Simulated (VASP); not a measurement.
# HfTeSe5 at 2 levels of theory: results, times and hardware

The system is a crystal of composition HfTeSe5. A run at the r²SCAN level (7 atoms, 10×10×2 k mesh) finished in 14 min in VASP, with 2 MPI ranks on an Intel Xeon Platinum 8488C (Sapphire Rapids).

Starting cell: 7 atoms, space group P3m1, edges of 3.808, 3.808 and 15.884 Å, angles of 90°, 90° and 120°, 28.50 Å³ per atom. Relaxation of cell and atoms, run with VASP 6.6.1. Settings: plane waves to 500 eV with PAW (Hf_pv, Se, Te); a 6×6×1 k mesh; no spin polarisation. PBE took 2.9 min with 1 MPI rank on an Intel Xeon. Result: relaxed volume 28.29 Å³/atom, no gap.

Another cell: 7 atoms, space group P3m1, edges of 3.775, 3.775 and 16.358 Å, angles of 90°, 90° and 120°, 28.84 Å³ per atom. Single point with forces and stress, run with VASP 6.6.1. Settings: plane waves to 520 eV with PAW (Hf_pv, Se, Te); a 10×10×2 k mesh; no spin polarisation. r²SCAN took 14 min with 2 MPI ranks on an Intel Xeon Platinum 8488C (Sapphire Rapids). Result: no gap, pressure −1.1 GPa, largest force 0.247 eV/Å.

The r²SCAN run was launched with `mpirun -np 2 vasp_std > vasp.out`.

Times are wall-clock times, each measured once on a shared host, where other jobs can slow it. Results belong to these settings; their convergence is not shown here.
